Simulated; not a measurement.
# Zn64HSe63: results and run times by method

The system is a supercell of composition Zn64HSe63. A run at the HSE06 level (128 atoms, 1×1×1 k mesh) took 5.1 min, on one NVIDIA H100 GPU and 4 threads of an AMD EPYC 7R13 (Zen 3), building on an earlier run. Every run below took under ten minutes.

Cell: 128 atoms, edges of 16.023 Å, angles of 60°, 22.72 Å³ per atom. Single points with forces, computed with an electronic-structure code. Settings: spin-polarised; total moment held. Hardware for each run: one NVIDIA H100 GPU and 4 threads of an AMD EPYC 7R13 (Zen 3).

| Method | Basis | k mesh | Gap (eV) | Largest force (eV/Å) | Net moment (μB) | Wall time | Notes |
| --- | --- | --- | --- | --- | --- | --- | --- |
| PBE | PAW (an earlier set), 420 eV | 1×1×1 | 0.02 | 0.083 | 1.00 | 21 s | started from an earlier run |
| r²SCAN | PAW (an earlier set), 500 eV | 1×1×1 shifted | 0.03 | 0.068 | 1.00 | 23 s |  |
| HSE06 | PAW (an earlier set), 420 eV | 1×1×1 | – | 0.202 | – | 5.1 min | started from an earlier run; also populations, field gradients and analysis of states |

No ratio to PBE is drawn for r²SCAN or HSE06, since the runs differ in settings. At one k point in this cell, the results of HSE06 may be off.

Times are wall-clock times, each measured once on a shared host, where other jobs can slow it. Other jobs may have used the GPU too. The program was a development build of December 2026, and later builds may differ in speed. With spin, its times can include a search for a lower state. Gaps lie between the cell's highest filled and lowest empty level on the k mesh. The results hold for the settings shown, and need not be converged.
